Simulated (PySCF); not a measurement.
# What LC-ωPBE and PBE0 cost for C5H3N3Se

C5H3N3Se (SMILES N#CC=Nc1ccn[se]1) has 12 atoms, and is taken here as neutral and with spin multiplicity 1. A TDDFT calculation at the PBE0/def2-SVPD level (225 basis functions) finished in 63 s in PySCF, on 1 thread of an Intel Xeon Platinum 8488C (Sapphire Rapids).

Neighbour distances include: N–Se 1.76 Å, C–Se 1.92 Å, C–N 1.15 to 1.33 Å, C–C 1.38 to 1.41 Å. TDDFT calculations with polarisability, computed with PySCF 2.14.0 (with in-house routines). Settings: density fitting. Each one ran with 1 thread of an Intel Xeon Platinum 8488C (Sapphire Rapids).
- LC-ωPBE (ANO-RCC-VDZP, 154 functions; 1 singlet): 95 s; lowest singlet excitation 3.57 eV, HOMO–LUMO gap 8.69 eV
- PBE0 (def2-SVPD, 225 functions; 6 singlets and 2 triplets; also fields on a grid): 63 s; lowest singlet excitation 3.22 eV, HOMO–LUMO gap 4.22 eV

No ratio is drawn from the two times, since the runs differ in settings.

Times are wall-clock times, each measured once on a host shared with other jobs, which makes it rough. Results belong to these settings; their convergence is not shown here.
